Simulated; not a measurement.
# What PBE and r²SCAN cost for LaHfO

The system is a crystal of composition LaHfO. A run at the r²SCAN level (3 atoms, 12×12×6 k mesh) took 34 s, on 1 thread of an Intel Xeon Platinum 8259CL (Cascade Lake). Every run below took under five minutes.

Cell: 3 atoms, space group P-6m2, edges of 3.623, 3.623 and 5.747 Å, angles of 90°, 90° and 120°, 21.78 Å³ per atom. Single points with forces and stress, run with an electronic-structure code. Settings: a 12×12×6 k mesh; no spin polarisation. Each one ran with 1 thread of an Intel Xeon Platinum 8259CL (Cascade Lake).
- PBE (plane waves to 420 eV with PAW; also bands on a path, DOS, Bader charges, populations and fields on a grid): 67 s; no gap, pressure 0.0 GPa
- r²SCAN (plane waves to 500 eV with PAW): 34 s; no gap, pressure −1.4 GPa

No ratio is drawn from the two times, since the runs differ in settings.

The r²SCAN run was launched with `dft run input.yaml --threads 1 --pin off --max-ram 2560MiB --backend cpu --events-out ev --progress --plain --runs-dir out`.

Each time is the wall time of a single run on a host shared with other jobs, which makes it rough. The program was a development build of December 2026, and later builds may differ in speed. The results hold for the settings shown, and need not be converged.
